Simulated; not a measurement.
# How long does CCSD(T) take for C4H9AlO?

C4H9AlO has 15 atoms, and is taken here as neutral and with spin multiplicity 3, which need not be its ground state. A run at the CCSD(T)/def2-SVP level (133 basis functions) took 2.3 min, on 2 threads of an Arm Neoverse V1. Every run below took under five minutes.

Neighbour distances include: Al–O 1.71 Å, Al–C 1.95 to 2.18 Å, C–C 1.47 Å, O–H 0.96 Å. Single points, run with an electronic-structure code. Settings: unrestricted. Hardware for each run: 2 threads of an Arm Neoverse V1.
- MP2 (def2-TZVPP, 323 functions; 10 frozen orbitals): 22 s; energy −474.53908 hartree, correlation energy −0.97140 hartree
- CCSD(T) (def2-SVP, 133 functions; 10 frozen orbitals): 2.3 min; energy −474.08274 hartree, correlation energy −0.87027 hartree

No cost ratio is given, since the runs differ in settings.

The CCSD(T)/def2-SVP run was launched with `dft run input.yaml --threads 2 --pin off --max-ram 5220MiB --events-out events.jsonl --progress --plain --runs-dir runs`.

Each time is the wall time of a single run on a host shared with other jobs, which makes it rough. The times of the program are those of a development build of December 2026. Unless noted, its times include a search for a lower state from other starts. Results belong to these settings; their convergence is not shown here.
